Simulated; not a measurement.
How long does RPA@PBE take for Si21H28?

Si21H28 has 49 atoms, and is taken here as neutral and with spin multiplicity 1. A run at the RPA@PBE/def2-SVP level (518 basis functions) took 8.6 s, on one NVIDIA H100 GPU and 2 threads of an AMD EPYC 7R13 (Zen 3), building on an earlier run. Every run below took under ten seconds.

Neighbour distances: Si–Si 2.35 to 2.37 Å, Si–H 1.51 Å. Single points, computed with an electronic-structure code. Settings: no search from other starts. Hardware for each run: one NVIDIA H100 GPU and 2 threads of an AMD EPYC 7R13 (Zen 3).

Method     Basis                     Energy (hartree)  Correlation energy (hartree)  HOMO–LUMO gap (eV)  Dipole (D)  Wall time  Notes
PBE-D4     def2-SVP (518 functions)  −6091.50634       –                             3.82                –           4.6 s      density fitting; started from an earlier run
revPBE-D4  def2-SVP (518 functions)  −6093.51557       –                             3.85                –           4.6 s      density fitting; started from an earlier run
r²SCAN-D4  def2-SVP (518 functions)  −6094.06759       –                             4.17                0.13        6.5 s      density fitting; started from an earlier run; also forces
HF         6-31G (329 functions)     −6082.98562       –                             10.57               –           4.0 s
B3LYP-D4   6-31G (329 functions)     −6096.15713       –                             5.57                –           6.5 s
PBE0-D4    def2-SVP (518 functions)  −6092.13114       –                             5.41                –           4.7 s      density fitting; started from an earlier run
B2PLYP     def2-SVP (518 functions)  −6091.76326       –                             –                   –           6.0 s      105 frozen orbitals; density fitting; started from an earlier run
MP2        def2-SVP (518 functions)  −6084.17477       −2.04710                      –                   –           5.5 s      105 frozen orbitals; started from an earlier run
RPA@PBE    def2-SVP (518 functions)  −6085.72676       −3.84207                      –                   –           8.6 s      105 frozen orbitals; started from an earlier run

No ratio to PBE-D4/def2-SVP is drawn for the higher levels, because of different settings or a start from an earlier run.

The RPA@PBE/def2-SVP run was launched with:
    dft run in.yaml --threads 2 --pin off --events-out ev --progress --plain --max-ram 20480MiB --backend cuda --devices 0, --max-vram 18GiB

Times are wall-clock times, each measured once on a host shared with other jobs, which makes it rough. Other jobs may have used the GPU too. The times of the program are those of a development build of December 2026. Results belong to these settings; their convergence is not shown here.
